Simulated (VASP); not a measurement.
The cost of calculations on Al3BiO3

The system is a crystal of composition Al3BiO3. A run at the r²SCAN level (7 atoms, 6×6×6 k mesh) finished in 13 min in VASP, with 1 MPI rank on an AMD EPYC (Zen 5).

Cell: 7 atoms, space group Cm, edges of 4.800, 4.800 and 5.097 Å, angles of 104°, 104° and 100.1°, 15.29 Å³ per atom. Single points with forces and stress, computed with VASP 6.6.1. Settings: a 6×6×6 k mesh; no spin polarisation.

Method  Basis                      Gap (eV)  Pressure (GPa)  Largest force (eV/Å)  Wall time  Hardware                                         Notes
PBE     PAW (Al, Bi_d, O), 520 eV  0.78      −0.1            0.008                 68 s       1 MPI rank, Intel Xeon 6975P-C (Granite Rapids)
r²SCAN  PAW (Al, Bi_d, O), 660 eV  1.18      −3.9            0.224                 13 min     1 MPI rank, AMD EPYC (Zen 5)                     also fields on a grid

No cost ratio is given, since the runs differ in hardware and settings. The time of r²SCAN includes a first step with PBE, which took 3.0 min.

Each step of the r²SCAN run was launched with:
    mpirun -np 1 vasp_std > vasp.out

Times are wall-clock times, each measured once on a shared host, where other jobs can slow it. Gaps are read on the k mesh, which can miss the band edges. The results hold for the settings shown, and need not be converged.
